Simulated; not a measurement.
# How long does CCSD(T) take for C2H9FSi4?

C2H9FSi4 (SMILES C=C[Si]1(F)[SiH2][SiH2][SiH2]1) has 16 atoms, and is taken here as neutral and with spin multiplicity 1. A run at the CCSD(T)/def2-SVP level (159 basis functions) finished in 51 s, on 2 threads of an Intel Xeon at 2.7 GHz. Every run below took under a minute.

Neighbour distances include: Si–Si 2.38 Å, Si–F 1.64 Å, Si–C 1.87 Å, C–C 1.34 Å. Single points, computed with an electronic-structure code. Each one ran with 2 threads of an Intel Xeon at 2.7 GHz.
- PBE0 (def2-SVPD, 231 functions; also forces): 14 s; energy −1338.31328 hartree, HOMO–LUMO gap 5.64 eV, dipole 1.59 D
- MP2 (def2-TZVPP, 387 functions; 23 frozen orbitals): 26 s; energy −1337.34321 hartree, correlation energy −1.05132 hartree
- CCSD(T) (def2-SVP, 159 functions; 23 frozen orbitals): 51 s; energy −1336.61563 hartree, correlation energy −0.95100 hartree

No ratio to PBE0/def2-SVPD is drawn for MP2/def2-TZVPP or CCSD(T)/def2-SVP, since the runs differ in settings.

Another geometry was used too. Neighbour distances include: Si–Si 2.36 Å, Si–F 1.64 Å, Si–C 1.88 Å, C–C 1.33 Å. Single point, computed with an electronic-structure code. Settings: def2-SVP (159 functions); no search from other starts. r²SCAN-D4 took 4.5 s on 2 threads of an Intel Xeon at 2.7 GHz. Result: energy −1338.76884 hartree.

The CCSD(T)/def2-SVP run was launched with `dft run input.yaml --threads 2 --pin off --max-ram 5220MiB --events-out events.jsonl --progress --plain --runs-dir runs`.

Each time is the wall time of a single run on a shared host, where other jobs can slow it. The times of the program are those of a development build of December 2026. Unless noted, its times include a search for a lower state from other starts. Results belong to these settings; their convergence is not shown here.
